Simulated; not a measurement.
C5H5BN2: results and run times by method

C5H5BN2 (SMILES Bc1[nH]cnc1C#C) has 13 atoms, and is taken here as neutral and with spin multiplicity 1. A run at the CCSD(T)/def2-SVP level (137 basis functions) finished in 20 s, on 2 threads of an Intel Xeon 6975P-C (Granite Rapids). Every run below took under a minute.

Neighbour distances include: C–N 1.32 to 1.38 Å, C–C 1.21 to 1.42 Å, B–C 1.51 Å, N–H 1.01 Å. Single points, computed with an electronic-structure code. Each run used 2 threads of an Intel Xeon 6975P-C (Granite Rapids).

Method   Basis                       Energy (hartree)  Correlation energy (hartree)  Wall time  Notes
MP2      def2-TZVPP (318 functions)  −327.14018        −1.26388                      12 s       8 frozen orbitals
CCSD(T)  def2-SVP (137 functions)    −326.63782        −1.12514                      20 s       8 frozen orbitals

No cost ratio is given, since the runs differ in settings.

Another geometry was used too. Neighbour distances include: C–N 1.31 to 1.38 Å, C–C 1.20 to 1.40 Å, B–C 1.51 Å, N–H 1.01 Å. Single point, computed with an electronic-structure code. Settings: def2-SVP (137 functions); no search from other starts. r²SCAN-D4 took 2.6 s on 2 threads of an Intel Xeon 6975P-C (Granite Rapids). Result: energy −327.37998 hartree, HOMO–LUMO gap 3.40 eV.

The CCSD(T)/def2-SVP run was launched with:
    dft run input.yaml --threads 2 --pin off --max-ram 5220MiB --events-out events.jsonl --progress --plain --runs-dir runs

Each time is the wall time of a single run on a shared host, where other jobs can slow it. The times of the program are those of a development build of December 2026. Unless noted, its times include a search for a lower state from other starts. The results hold for the settings shown, and need not be converged.
